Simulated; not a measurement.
HfO3: results and run times by method

HfO3 has 4 atoms, and is taken here with a charge of −1 and with spin multiplicity 4, which need not be its ground state. A run at the CCSD(T)/def2-TZVPD level (163 basis functions) needed 8.1 min, on 4 threads of an Arm Neoverse V2, building on an earlier run. Every run below took under ten minutes.

Neighbour distances: Hf–O 1.84 to 1.99 Å. Single points, computed with an electronic-structure code. Settings: def2-TZVPD (163 functions); unrestricted; no search from other starts; core potential; started from an earlier run. Each run used 4 threads of an Arm Neoverse V2.

Method     Energy (hartree)  Correlation energy (hartree)  Wall time  Notes
PBE-D4     −273.63731        –                             3.6 s
r²SCAN-D4  −273.75308        –                             13 s
HSE06-D4   −273.56117        –                             7.5 s
PBE0-D4    −273.57203        –                             7.0 s
ωB97M-V    −273.67733        –                             30 s
B2PLYP     −273.57568        –                             9.0 s      3 frozen orbitals
RPA@PBE    −273.58468        −1.50182                      5.0 s      3 frozen orbitals
CCSD(T)    −273.19571        −0.96333                      8.1 min    3 frozen orbitals

No ratio to PBE-D4 is drawn for the higher levels, because of different settings or a start from an earlier run. The highest filled level lies above zero in at least one run, where the extra charge is then held only by the finite basis.

The CCSD(T) run was launched with:
    dft run in.yaml --threads 4 --pin off --events-out ev --progress --plain --max-ram 3916MiB

Each time is the wall time of a single run on a host shared with other jobs, which makes it rough. The times of the program are those of a development build of December 2026. The results hold for the settings shown, and need not be converged.
